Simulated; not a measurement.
# Si18: results and run times by method

The system is a slab of composition Si18. A run at the HSE06 level (18 atoms, 6×4×1 k mesh) took 3.0 min, on 4 threads of an Intel Xeon 6975P-C (Granite Rapids). Every run below took under five minutes.

Cell: 18 atoms, edges of 3.868, 5.470 and 29.470 Å, angles of 90°. Single points with fields on a grid, computed with an electronic-structure code. Settings: plane waves to 420 eV with PAW (an earlier set); no spin polarisation. Hardware for each run: 4 threads of an Intel Xeon 6975P-C (Granite Rapids).

| Method | k mesh | Gap (eV) | Largest force (eV/Å) | Wall time | Notes |
| --- | --- | --- | --- | --- | --- |
| PBE | 12×8×1 | none | 0.028 | 26 s | also forces |
| HSE06 | 6×4×1 | none | – | 3.0 min |  |

No cost ratio is given, since the runs differ in settings.

Another structure of this composition, at the start: 18 atoms, edges of 3.843, 5.435 and 29.373 Å, angles of 90°. Relaxation of the atoms, run with an electronic-structure code. Settings: plane waves to 500 eV with PAW (an earlier set); a 5×4×1 k mesh; no spin polarisation. r²SCAN+rVV10 took 3.0 min on 4 threads of an Intel Xeon Platinum 8488C (Sapphire Rapids). Result: no gap.

The HSE06 run was launched with `dft run input.yaml --threads 4 --pin off --max-ram 10240MiB --backend cpu --events-out ev --progress --plain --runs-dir out`.

Each time is the wall time of a single run on a shared host, where other jobs can slow it. The program was a development build of December 2026, and later builds may differ in speed. The results hold for the settings shown, and need not be converged.
